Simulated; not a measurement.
Timings for C4H6F2O2Si: HF and r²SCAN

C4H6F2O2Si (SMILES O=CC(=COCF)[SiH2]F) has 15 atoms, and is taken here as neutral and with spin multiplicity 1. A run at the r²SCAN-D4/def2-SVP level (160 basis functions) took 0.76 s, on 4 threads of an AMD EPYC 9R45 (Zen 5). Every run below took under ten seconds.

Neighbour distances include: Si–F 1.61 Å, Si–C 1.88 Å, C–F 1.37 Å, C–O 1.20 to 1.38 Å. Single points, run with an electronic-structure code. Hardware for each run: 4 threads of an AMD EPYC 9R45 (Zen 5).

Method     Basis                     Energy (hartree)  Wall time  Notes
r²SCAN-D4  def2-SVP (160 functions)  −794.92127        0.76 s     no search from other starts
HF         STO-3G (55 functions)     −782.43267        0.14 s

No cost ratio is given, since the runs differ in settings.

The r²SCAN-D4/def2-SVP run was launched with:
    dft run input.yaml --threads 4 --pin off --max-ram 7830MiB --events-out events.jsonl --progress --plain --runs-dir runs

Times are wall-clock times, each measured once on a host shared with other jobs, which makes it rough. The program was a development build of December 2026, and later builds may differ in speed. Unless noted, its times include a search for a lower state from other starts. Results belong to these settings; their convergence is not shown here.
